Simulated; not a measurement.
# Timings for C2H6OS2W: BLYP, CCSD(T) and more

C2H6OS2W (SMILES C[O][W]([CH3])(=[S])=[S]) has 12 atoms, and is taken here as neutral and with spin multiplicity 1. A run at the CCSD(T)/def2-SVP level (140 basis functions) finished in 38 s, on 8 threads of an AMD EPYC. Every run below took under a minute.

Neighbour distances include: W–S 2.12 to 2.13 Å, W–O 1.84 Å, W–C 2.10 Å, C–O 1.41 Å. Single points, run with an electronic-structure code. Settings: core potential. Each run used 8 threads of an AMD EPYC.

| Method | Basis | Energy (hartree) | Correlation energy (hartree) | HOMO–LUMO gap (eV) | Dipole (D) | Wall time | Notes |
| --- | --- | --- | --- | --- | --- | --- | --- |
| BLYP-D4 | def2-TZVPP (317 functions) | −1018.74062 | – | 2.80 | – | 5.5 s |  |
| revPBE-D4 | def2-TZVPP (317 functions) | −1018.69459 | – | 2.85 | – | 5.5 s |  |
| B97M-V | def2-TZVPP (317 functions) | −1018.55286 | – | 3.26 | – | 17 s |  |
| r²SCAN-D4 | def2-TZVPP (317 functions) | −1018.68375 | – | 3.15 | 3.97 | 11 s | also forces |
| BHLYP-D4 | def2-TZVPP (317 functions) | −1018.54003 | – | 6.50 | – | 12 s |  |
| HSE06-D4 | def2-TZVPP (317 functions) | −1018.28903 | – | 3.90 | – | 12 s |  |
| PBE0-D4 | def2-TZVPP (317 functions) | −1018.31245 | – | 4.66 | – | 9.1 s |  |
| PBE-QIDH | def2-TZVPP (317 functions) | −1018.01468 | – | – | – | 18 s | 13 frozen orbitals |
| MP2 | def2-TZVPP (317 functions) | −1017.20185 | −1.46026 | – | – | 13 s | 13 frozen orbitals |
| RPA@PBE | def2-TZVPP (317 functions) | −1017.85300 | −2.20384 | – | – | 27 s | 13 frozen orbitals |
| CCSD(T) | def2-SVP (140 functions) | −1016.42960 | −1.17464 | – | – | 38 s | 13 frozen orbitals |

On like hardware and at like settings, PBE-QIDH/def2-TZVPP took about 3.3 times as long as BLYP-D4/def2-TZVPP, MP2/def2-TZVPP about 2.3 times and RPA@PBE/def2-TZVPP about 4.8 times. No ratio to BLYP-D4/def2-TZVPP is drawn for r²SCAN-D4/def2-TZVPP or CCSD(T)/def2-SVP, since the runs differ in settings.

The CCSD(T)/def2-SVP run was launched with `dft run in.yaml --threads 8 --pin off --events-out ev --progress --plain --max-ram 20889MiB`.

Each time is the wall time of a single run on a shared host, where other jobs can slow it. The program was a development build of December 2026, and later builds may differ in speed. Unless noted, its times include a search for a lower state from other starts. Results belong to these settings; their convergence is not shown here.
